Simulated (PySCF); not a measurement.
# C8H9F at 2 levels of theory: results, times and hardware

C8H9F (SMILES C=CC(F)=C(C=C)C=C) has 18 atoms, and is taken here as neutral and with spin multiplicity 1. An NMR calculation at the PBE0/pcSseg-1 level (198 basis functions) needed 27 s in PySCF, on 1 thread of an Arm Neoverse V2. Every run below took under a minute.

Neighbour distances: C–F 1.36 Å, C–C 1.33 to 1.46 Å, C–H 1.08 Å. NMR calculations with field gradients, run with PySCF 2.14.0 (with in-house routines). Settings: density fitting. Each one ran with 1 thread of an Arm Neoverse V2.

| Method | Basis | Mean C shielding (ppm) | Mean H shielding (ppm) | HOMO–LUMO gap (eV) | Wall time | Notes |
| --- | --- | --- | --- | --- | --- | --- |
| PBE0 | pcSseg-1 (198 functions) | 51.7 | 25.50 | 4.46 | 27 s | also a triplet excitation |
| ωB97X-D | 6-31++G** (216 functions) | 72.9 | 25.66 | 7.69 | 29 s |  |

No ratio is drawn from the two times, since the runs differ in settings.

Each time is the wall time of a single run on a shared host, where other jobs can slow it. Results belong to these settings; their convergence is not shown here.
